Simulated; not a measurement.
Timings for ZrSi17N23: PBEsol and HSE06

The system is a supercell of composition ZrSi17N23. A run at the HSE06 level (41 atoms, 1×1×1 shifted k mesh) took 14 s, on one NVIDIA H100 GPU and 4 threads of an AMD EPYC 7R13 (Zen 3).

Cell: 41 atoms, edges of 7.625, 7.625 and 8.731 Å, angles of 90°, 90° and 120°, 10.72 Å³ per atom. Single point with forces, populations, fields on a grid and analysis of states, run with an electronic-structure code. Settings: plane waves to 420 eV with PAW; a 1×1×1 shifted k mesh; spin-polarised; symmetry off. HSE06 took 14 s on one NVIDIA H100 GPU and 4 threads of an AMD EPYC 7R13 (Zen 3). Result: gap 1.85 eV, largest force 0.421 eV/Å, net moment 1.00 μB.

Starting cell: 41 atoms, edges of 7.625, 7.625 and 8.731 Å, angles of 90°, 90° and 120°, 10.72 Å³ per atom. Its atoms' positions may differ from those above. Relaxation of the atoms, computed with an electronic-structure code. Further output: populations and fields on a grid. Settings: plane waves to 420 eV with PAW; a 1×1×1 shifted k mesh; spin-polarised; symmetry off. PBEsol took 9.4 s on one NVIDIA H100 GPU and 4 threads of an AMD EPYC 7R13 (Zen 3). Result: gap 0.71 eV, net moment 1.00 μB.

The HSE06 run was launched with:
    dft run in.yaml --threads 4 --pin off --max-ram 42750MiB --runs-dir r --events-out ev --progress --plain --backend cuda --devices 0, --max-vram 37GiB

Each time is the wall time of a single run on a host shared with other jobs, which makes it rough. Other jobs may have used the GPU too. The times of the program are those of a development build of December 2026. With spin, its times can include a search for a lower state. Gaps lie between the cell's highest filled and lowest empty level on the k mesh. The 1×1×1 mesh is coarse, and a denser one would cost more. Results belong to these settings; their convergence is not shown here.
